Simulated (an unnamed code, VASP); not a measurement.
# How long does HSE06 take for Si31S?

The system is a supercell of composition Si31S with a charge of +2 per cell. A run at the HSE06 level (32 atoms, 1×1×1 shifted k mesh) took 11 min in VASP, with 1 MPI rank on a virtual AMD Turin.

Cell: 32 atoms, edges of 9.474 Å, angles of 109.5°, 20.46 Å³ per atom. Single points with forces and stress, run with VASP 6.6.1. Settings: no spin polarisation.
- PBE (plane waves to 400 eV with PAW (S, Si); 2×2×2 shifted mesh): 4.3 min with 1 MPI rank on an AMD EPYC (Zen 5); largest force 0.051 eV/Å
- r²SCAN (plane waves to 440 eV with PAW (S, Si); 1×1×1 shifted mesh): 4.5 min with 1 MPI rank on an Intel Xeon Platinum 8559C (Emerald Rapids); largest force 0.040 eV/Å
- HSE06 (plane waves to 400 eV with PAW (S, Si); 1×1×1 shifted mesh; PRECFOCK = Fast): 11 min with 1 MPI rank on a virtual AMD Turin; largest force 0.021 eV/Å

No ratio to PBE is drawn for r²SCAN or HSE06, since the runs differ in hardware and settings. The times of r²SCAN and HSE06 include a first step with PBE, which took 78 s and 2.5 min. A busy host probably lengthened the run of HSE06.

The cell is the same as above. Single points with forces, run with the unnamed code. Settings: a 1×1×1 shifted k mesh; no spin polarisation. Each run used one NVIDIA H100 GPU and 2 threads of an AMD EPYC 7R13 (Zen 3).
- LDA (plane waves to 420 eV with PAW (an earlier set)): gap 0.93 eV, largest force 0.016 eV/Å
- r²SCAN (plane waves to 500 eV with PAW (an earlier set)): gap 1.26 eV, largest force 0.036 eV/Å

Another structure of this composition, at the start: 32 atoms, edges of 9.429 Å, angles of 109.5°, 20.16 Å³ per atom. Relaxation of the atoms, computed with the unnamed code. Settings: plane waves to 500 eV with PAW; a 2×2×2 shifted k mesh; no spin polarisation. r²SCAN result: gap 1.30 eV.

Each step of the HSE06 run was launched with `mpirun -np 1 vasp_std > vasp.out`.

Times are wall-clock times, each measured once on a shared host, where other jobs can slow it. Gaps lie between the cell's highest filled and lowest empty level on the k mesh. The 1×1×1 mesh is coarse, and a denser one would cost more. The results hold for the settings shown, and need not be converged.
